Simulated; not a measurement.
# C6H8OS at 3 levels of theory: results, times and hardware

C6H8OS (SMILES CC=C=CC(O)=CS) has 16 atoms, and is taken here as neutral and with spin multiplicity 1. A run at the CCSD(T)/def2-SVP level (156 basis functions) finished in 35 s, on 2 threads of an Intel Xeon 6975P-C (Granite Rapids). Every run below took under a minute.

Neighbour distances include: C–S 1.76 Å, C–O 1.36 Å, C–C 1.31 to 1.51 Å, S–H 1.35 Å. Single points, computed with an electronic-structure code. Each run used 2 threads of an Intel Xeon 6975P-C (Granite Rapids).
- MP2 (def2-TZVPP, 371 functions; 12 frozen orbitals): 17 s; energy −705.68648 hartree, correlation energy −1.37740 hartree
- CCSD(T) (def2-SVP, 156 functions; 12 frozen orbitals): 35 s; energy −705.04616 hartree, correlation energy −1.22505 hartree

No cost ratio is given, since the runs differ in settings.

Another geometry was used too. Neighbour distances include: C–S 1.78 Å, C–O 1.36 Å, C–C 1.29 to 1.50 Å, S–H 1.33 Å. Single point, computed with an electronic-structure code. Settings: def2-SVP (156 functions); no search from other starts. r²SCAN-D4 took 2.3 s on 2 threads of an Intel Xeon 6975P-C (Granite Rapids). Result: energy −706.23155 hartree, HOMO–LUMO gap 3.40 eV.

The CCSD(T)/def2-SVP run was launched with `dft run input.yaml --threads 2 --pin off --max-ram 5220MiB --events-out events.jsonl --progress --plain --runs-dir runs`.

Each time is the wall time of a single run on a host shared with other jobs, which makes it rough. The program was a development build of December 2026, and later builds may differ in speed. Unless noted, its times include a search for a lower state from other starts. Results belong to these settings; their convergence is not shown here.
